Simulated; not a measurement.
# Timings for C2H8BGa: r²SCAN and PBE0

C2H8BGa (SMILES CB[CH2][GaH2]) has 12 atoms, and is taken here as neutral and with spin multiplicity 3, which need not be its ground state. A run at the PBE0/def2-TZVPD level (237 basis functions) took 23 s, on 2 threads of an Arm Neoverse V2. Every run below took under a minute.

Neighbour distances include: Ga–C 2.01 Å, B–C 1.54 to 1.57 Å, Ga–H 1.57 Å, C–H 1.10 to 1.11 Å. Single point, computed with an electronic-structure code. Settings: def2-TZVPD (237 functions); unrestricted. PBE0 took 23 s on 2 threads of an Arm Neoverse V2. Result: energy −2030.20365 hartree.

Another geometry was used too. Neighbour distances include: Ga–C 2.05 Å, B–C 1.54 to 1.58 Å, Ga–H 1.59 Å, C–H 1.09 to 1.10 Å. Single point, run with an electronic-structure code. Settings: def2-SVP (114 functions); unrestricted; no search from other starts. r²SCAN-D4 took 4.8 s on 2 threads of an Arm Neoverse V2. Result: energy −2030.15645 hartree.

The PBE0/def2-TZVPD run was launched with `dft run input.yaml --threads 2 --pin off --max-ram 4350MiB --events-out events.jsonl --progress --plain --runs-dir runs`.

Each time is the wall time of a single run on a host shared with other jobs, which makes it rough. The program was a development build of December 2026, and later builds may differ in speed. Unless noted, its times include a search for a lower state from other starts. The results hold for the settings shown, and need not be converged.
